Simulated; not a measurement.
# The cost of calculations on C2H5AlO2

C2H5AlO2 has 10 atoms, and is taken here as neutral and with spin multiplicity 1. A run at the CCSD(T)/def2-TZVPP level (236 basis functions) needed 64 s, on 4 threads of an Intel Xeon Platinum 8259CL (Cascade Lake). Every run below took under five minutes.

Neighbour distances include: Al–O 1.94 Å, Al–C 1.94 to 1.95 Å, C–O 1.26 to 1.30 Å, Al–H 1.58 Å. Single points, run with an electronic-structure code. Each one ran with 4 threads of an Intel Xeon Platinum 8259CL (Cascade Lake).

| Method | Basis | Energy (hartree) | Correlation energy (hartree) | HOMO–LUMO gap (eV) | Dipole (D) | Wall time | Notes |
| --- | --- | --- | --- | --- | --- | --- | --- |
| PBE-D4 | def2-TZVPP (236 functions) | −471.82847 | – | 4.60 | 1.58 | 2.5 s | also forces |
| r²SCAN-D4 | def2-TZVPP (236 functions) | −472.07694 | – | 5.11 | 1.61 | 3.9 s | also forces |
| B3LYP-D4 | def2-TZVPP (236 functions) | −472.25943 | – | 6.69 | 1.46 | 4.4 s | also forces |
| PBE0-D4 | def2-TZVPP (236 functions) | −471.85503 | – | 7.16 | – | 2.9 s |  |
| ωB97X-V | def2-TZVPP (236 functions) | −472.10853 | – | 12.01 | – | 7.0 s |  |
| B2PLYP | def2-TZVPP (236 functions) | −471.93807 | – | – | – | 4.8 s | 9 frozen orbitals |
| MP2 | def2-QZVPP (448 functions) | −471.37483 | −0.94100 | – | – | 18 s | 9 frozen orbitals |
| CCSD(T) | def2-TZVPP (236 functions) | −471.35687 | −0.94084 | – | – | 64 s | 9 frozen orbitals |

With matching settings and hardware, r²SCAN-D4/def2-TZVPP took about 1.6 times as long as PBE-D4/def2-TZVPP, and B3LYP-D4/def2-TZVPP about 1.8 times. No ratio to PBE-D4/def2-TZVPP is drawn for the other higher levels, since the runs differ in settings.

The CCSD(T)/def2-TZVPP run was launched with `dft run in.yaml --threads 4 --pin off --events-out ev --progress --plain --max-ram 10444MiB`.

Each time is the wall time of a single run on a host shared with other jobs, which makes it rough. The times of the program are those of a development build of December 2026. Unless noted, its times include a search for a lower state from other starts. The results hold for the settings shown, and need not be converged.
